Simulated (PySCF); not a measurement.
# C6H9ErO6: results and run times by method

C6H9ErO6 has 22 atoms, and is taken here as neutral and with spin multiplicity 1. A run at the CAM-B3LYP level (246 basis functions) finished in 49 s in PySCF, on 4 threads of an Arm Neoverse V2, building on an earlier run. Every run below took under a minute.

Neighbour distances include: Er–O 2.29 to 2.30 Å, Er–C 2.66 Å, C–O 1.27 Å, C–C 1.50 Å. Single points with forces, computed with PySCF 2.14.0. Settings: Er lcecp-1-SVP with ECP57, O def2-SVP, C def2-SVP, H def2-SVP (246 functions); density fitting; 11 f electrons in the core, outside the multiplicity; started from an earlier run. Each run used 4 threads of an Arm Neoverse V2.

| Method | Energy (hartree) | HOMO–LUMO gap (eV) | Dipole (D) | Wall time |
| --- | --- | --- | --- | --- |
| BLYP | −723.28004 | 5.14 | 0.23 | 30 s |
| revPBE | −723.31463 | 5.18 | 0.23 | 29 s |
| TPSS | −723.58635 | 5.41 | 0.22 | 55 s |
| CAM-B3LYP | −723.18909 | 10.49 | 0.23 | 49 s |

No ratio to BLYP is drawn for TPSS or CAM-B3LYP, because of a start from an earlier run.

The CAM-B3LYP run was launched with `OMP_NUM_THREADS=4 python run.py`.

Each time is the wall time of a single run on a host shared with other jobs, which makes it rough. Results belong to these settings; their convergence is not shown here.
